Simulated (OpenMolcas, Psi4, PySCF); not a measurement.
How long does CCSD take for B2H4F?

B2H4F (SMILES B[BH2-]F) has 7 atoms, and is taken here with a charge of −1 and with spin multiplicity 1. A run at the CCSD/aug-cc-pVDZ level (105 basis functions) finished in 51 s in Psi4, on 1 thread of an Intel Xeon Platinum 8259CL (Cascade Lake).

Neighbour distances: B–F 1.48 Å, B–B 1.68 Å, B–H 1.19 to 1.24 Å. Single points, run with Psi4 1.11.

Method          Basis                              Energy (hartree)  Correlation energy (hartree)  HOMO–LUMO gap (eV)  Wall time  Hardware                                               Notes
RPBE-D3(0)      6-311++G(3df,3pd) (189 functions)  −152.03424        –                             –                   40 s       1 thread, AMD EPYC 7R43 (Zen 3)                        unrestricted; density fitting; also forces
M06-L           aug-cc-pVDZ (105 functions)        −151.97551        –                             3.31                39 s       1 thread, Intel Xeon 6975P-C (Granite Rapids)
HF              3-21G (35 functions)               −150.30771        –                             12.14               2.9 s      1 thread, AMD EPYC 7R43 (Zen 3)                        also forces
B3LYP           6-31G* (53 functions)              −151.96782        –                             4.82                15 s       1 thread, AMD EPYC 7R43 (Zen 3)                        Cartesian functions; also forces
HSE06           aug-cc-pVDZ (105 functions)        −151.83299        –                             4.07                83 s       1 thread, Intel Xeon Platinum 8259CL (Cascade Lake)
PBE0            cc-pVTZ (146 functions)            −151.85489        –                             5.10                81 s       1 thread, Intel Xeon Platinum 8488C (Sapphire Rapids)  also forces
DSD-BLYP-D3(0)  def2-TZVPD (150 functions)         −151.87481        –                             –                   35 s       1 thread, Intel Xeon Platinum 8488C (Sapphire Rapids)  3 frozen orbitals; density fitting for correlation
MP3             aug-cc-pVDZ (105 functions)        −151.59625        −0.44271                      –                   18 s       1 thread, Intel Xeon Platinum 8488C (Sapphire Rapids)  3 frozen orbitals
CCSD            aug-cc-pVDZ (105 functions)        −151.60534        −0.45181                      –                   51 s       1 thread, Intel Xeon Platinum 8259CL (Cascade Lake)    3 frozen orbitals

No ratio to RPBE-D3(0)/6-311++G(3df,3pd) is drawn for the higher levels, since the runs differ in hardware or settings.

The geometry is the same as above. Single points, run with OpenMolcas 26.06. Hardware for each run: 1 thread of an Arm Neoverse V2.

Method  Basis                    Energy (hartree)  Correlation energy (hartree)  HOMO–LUMO gap (eV)  Notes
PBE     6-31G* (50 functions)    −151.75318        –                             2.79                also forces
HF      cc-pVTZ (146 functions)  −151.19212        –                             11.66               also forces
PBE0    cc-pVTZ (146 functions)  −151.85489        –                             5.10                also forces
MP2     pcseg-2 (146 functions)  −151.67824        −0.48546                      –                   3 frozen orbitals

The highest filled level lies above zero in at least one run, where the extra charge is then held only by the finite basis.

The geometry is the same as above. Single points, run with PySCF 2.14.0.

Method   Basis                    Energy (hartree)  Correlation energy (hartree)  HOMO–LUMO gap (eV)  Hardware                         Notes
LC-BLYP  ADZP (108 functions)     −151.64901        –                             7.29                1 thread, Arm Neoverse V1        also forces
PBE0-2   pcseg-2 (146 functions)  −151.80088        –                             –                   1 thread, Arm Neoverse V1        3 frozen orbitals
CCSD(T)  6-31+G** (74 functions)  −151.56385        −0.41843                      –                   1 thread, AMD EPYC 7R43 (Zen 3)  3 frozen orbitals

No ratio to LC-BLYP/ADZP is drawn for PBE0-2/pcseg-2 or CCSD(T)/6-31+G**, since the runs differ in hardware or settings.

The CCSD/aug-cc-pVDZ run was launched with:
    psi4 input.inp input.out -n 1

Each time is the wall time of a single run on a host shared with other jobs, which makes it rough. Results belong to these settings; their convergence is not shown here.
